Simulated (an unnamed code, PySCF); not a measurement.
# Timings for CH5BOSi: PBE, CCSD(T) and more

CH5BOSi (SMILES O=CB[SiH3]) has 9 atoms, and is taken here as neutral and with spin multiplicity 1. A run at the CCSD(T)/cc-pVDZ level (85 basis functions) took 23 s in the unnamed code, on 1 thread of an Arm Neoverse V1.

Neighbour distances include: B–Si 2.01 Å, C–O 1.22 Å, B–C 1.53 Å, Si–H 1.49 Å. Single points, computed with the unnamed code. Settings: cc-pVDZ (85 functions). Each one ran with 1 thread of an Arm Neoverse V1.

| Method | Energy (hartree) | Correlation energy (hartree) | HOMO–LUMO gap (eV) | Wall time | Notes |
| --- | --- | --- | --- | --- | --- |
| BLYP | −430.56557 | – | 3.75 | 7.2 s |  |
| PBE | −430.29156 | – | 3.70 | 7.2 s |  |
| r²SCAN | −430.51352 | – | 4.17 | 14 s |  |
| HF | −429.20559 | – | 13.18 | 2.9 s |  |
| B3LYP | −430.64653 | – | 5.65 | 8.7 s |  |
| HSE06 | −430.31668 | – | 5.26 | 9.3 s |  |
| ωB97M-V | −430.53201 | – | 10.41 | 86 s |  |
| PBE-QIDH | −430.17976 | – | – | 13 s | 8 frozen orbitals |
| MP2 | −429.70163 | −0.49604 | – | 3.6 s | 8 frozen orbitals |
| RPA@PBE | −430.01457 | −0.85757 | – | 13 s | 8 frozen orbitals |
| CCSD(T) | −429.76808 | −0.56250 | – | 23 s | 8 frozen orbitals |

At the same numerical settings on the same kind of machine, ωB97M-V took about 12 times as long as PBE, PBE-QIDH about 1.8 times and RPA@PBE about 1.7 times. No ratio to PBE is drawn for MP2 or CCSD(T), since the runs differ in settings. MP2 gives 88 % of the correlation energy of CCSD(T).

The geometry is the same as above. Single points, computed with PySCF 2.14.0. Hardware for each run: 1 thread of an Intel Xeon at 2.5 GHz (Skylake/Cascade Lake).

| Method | Basis | Energy (hartree) | Correlation energy (hartree) | HOMO–LUMO gap (eV) | Dipole (D) | Notes |
| --- | --- | --- | --- | --- | --- | --- |
| PBE | 6-311G** (110 functions) | −430.33218 | – | 3.69 | 1.79 | also forces |
| HF | def2-SVP (85 functions) | −428.99638 | – | 13.23 | 2.59 | also forces |
| PBE0 | def2-SVP (85 functions) | −430.12715 | – | 6.08 | 1.98 | also forces |
| CCSD | def2-SVP (85 functions) | −429.53869 | −0.54231 | – | – | 8 frozen orbitals |

The CCSD(T)/cc-pVDZ run was launched with `dft run in.yaml --threads 1 --pin off --max-ram 2610MiB --events-out events.jsonl --progress --plain --runs-dir runs`.

Each time is the wall time of a single run on a shared host, where other jobs can slow it. The times of the unnamed code are those of a development build of December 2026. Unless noted, its times include a search for a lower state from other starts. Results belong to these settings; their convergence is not shown here.
